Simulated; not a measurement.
# What BLYP and CCSD(T) cost for C3H9Y

C3H9Y (SMILES [CH3][Y]([CH3])[CH3]) has 13 atoms, and is taken here as neutral and with spin multiplicity 1. A run at the CCSD(T)/def2-TZVPP level (275 basis functions) finished in 65 s, on 4 threads of an Intel Xeon 6975P-C (Granite Rapids). Every run below took under five minutes.

Neighbour distances: Y–C 2.34 Å, C–H 1.10 Å. Single points, run with an electronic-structure code. Settings: core potential. Each one ran with 4 threads of an Intel Xeon 6975P-C (Granite Rapids).

| Method | Basis | Energy (hartree) | Correlation energy (hartree) | HOMO–LUMO gap (eV) | Dipole (D) | Wall time | Notes |
| --- | --- | --- | --- | --- | --- | --- | --- |
| BLYP-D4 | def2-TZVPP (275 functions) | −157.97758 | – | 2.51 | – | 2.0 s |  |
| revPBE-D4 | def2-TZVPP (275 functions) | −158.09003 | – | 2.72 | – | 1.9 s |  |
| B97M-V | def2-TZVPP (275 functions) | −158.08992 | – | 3.06 | – | 6.0 s |  |
| r²SCAN-D4 | def2-TZVPP (275 functions) | −158.01085 | – | 3.33 | 3.89 | 3.1 s | also forces |
| HSE06-D4 | def2-TZVPP (275 functions) | −157.90198 | – | 3.85 | – | 2.7 s |  |
| LC-ωPBE | def2-TZVPP (275 functions) | −158.01756 | – | 8.97 | – | 1.8 s |  |
| PBE0-D4 | def2-TZVPP (275 functions) | −157.91179 | – | 4.59 | – | 2.5 s |  |
| PBE-QIDH | def2-TZVPP (275 functions) | −157.83491 | – | – | – | 3.6 s | 3 frozen orbitals |
| MP2 | def2-QZVPP (522 functions) | −157.64877 | −0.89901 | – | – | 13 s | 3 frozen orbitals |
| RPA@PBE | def2-TZVPP (275 functions) | −158.05996 | −1.36516 | – | – | 4.9 s | 3 frozen orbitals |
| CCSD(T) | def2-TZVPP (275 functions) | −157.63893 | −0.89779 | – | – | 65 s | 3 frozen orbitals |

At the same numerical settings on the same kind of machine, PBE-QIDH/def2-TZVPP took about 1.8 times as long as BLYP-D4/def2-TZVPP, RPA@PBE/def2-TZVPP about 2.5 times and CCSD(T)/def2-TZVPP about 33 times. No ratio to BLYP-D4/def2-TZVPP is drawn for r²SCAN-D4/def2-TZVPP or MP2/def2-QZVPP, since the runs differ in settings.

The CCSD(T)/def2-TZVPP run was launched with `dft run in.yaml --threads 4 --pin off --events-out ev --progress --plain --max-ram 10444MiB`.

Times are wall-clock times, each measured once on a shared host, where other jobs can slow it. The times of the program are those of a development build of December 2026. Unless noted, its times include a search for a lower state from other starts. Results belong to these settings; their convergence is not shown here.
